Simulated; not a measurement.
# The cost of calculations on ZnNHSO

ZnNHSO has 5 atoms, and is taken here with a charge of +1 and with spin multiplicity 2. A run at the r²SCAN-D4/def2-SVP level (82 basis functions) needed 6.0 s, on 1 thread of an Arm Neoverse V1. Every run below took under a minute.

Neighbour distances: Zn–N 2.05 Å, S–O 1.58 Å, N–S 1.45 Å, O–H 0.97 Å. Single points, run with an electronic-structure code. Settings: unrestricted. Hardware for each run: 1 thread of an Arm Neoverse V1.

| Method | Basis | Energy (hartree) | Wall time | Notes |
| --- | --- | --- | --- | --- |
| r²SCAN-D4 | def2-SVP (82 functions) | −2307.22038 | 6.0 s | no search from other starts |
| HF | STO-3G (38 functions) | −2278.50202 | 14 s |  |

No ratio is drawn from the two times, since the runs differ in settings. ⟨S²⟩ of the unrestricted determinant reaches 2.05, against 0.75 for a pure spin state.

The r²SCAN-D4/def2-SVP run was launched with `dft run input.yaml --threads 1 --pin off --max-ram 2610MiB --events-out events.jsonl --progress --plain --runs-dir runs`.

Each time is the wall time of a single run on a shared host, where other jobs can slow it. The program was a development build of December 2026, and later builds may differ in speed. Unless noted, its times include a search for a lower state from other starts. Results belong to these settings; their convergence is not shown here.
